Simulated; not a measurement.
# How long does r²SCAN take for GaSi2H5?

GaSi2H5 (SMILES [SiH3][Si][GaH2]) has 8 atoms, and is taken here as neutral and with spin multiplicity 3, which need not be its ground state. A run at the r²SCAN-D4/def2-SVP level (93 basis functions) took 11 s, on 1 thread of an AMD EPYC (Zen 3). Every run below took under a minute.

Neighbour distances: Ga–Si 2.42 Å, Si–Si 2.34 Å, Ga–H 1.64 Å, Si–H 1.47 Å. Single points, run with an electronic-structure code. Settings: unrestricted. Hardware for each run: 1 thread of an AMD EPYC (Zen 3).
- r²SCAN-D4 (def2-SVP, 93 functions; no search from other starts): 11 s; energy −2506.25967 hartree
- HF (STO-3G, 41 functions): 29 s; energy −2475.04828 hartree

No cost ratio is given, since the runs differ in settings. ⟨S²⟩ of the unrestricted determinant reaches 2.45, against 2.00 for a pure spin state.

The r²SCAN-D4/def2-SVP run was launched with `dft run input.yaml --threads 1 --pin off --max-ram 2610MiB --events-out events.jsonl --progress --plain --runs-dir runs`.

Each time is the wall time of a single run on a host shared with other jobs, which makes it rough. The times of the program are those of a development build of December 2026. Unless noted, its times include a search for a lower state from other starts. Results belong to these settings; their convergence is not shown here.
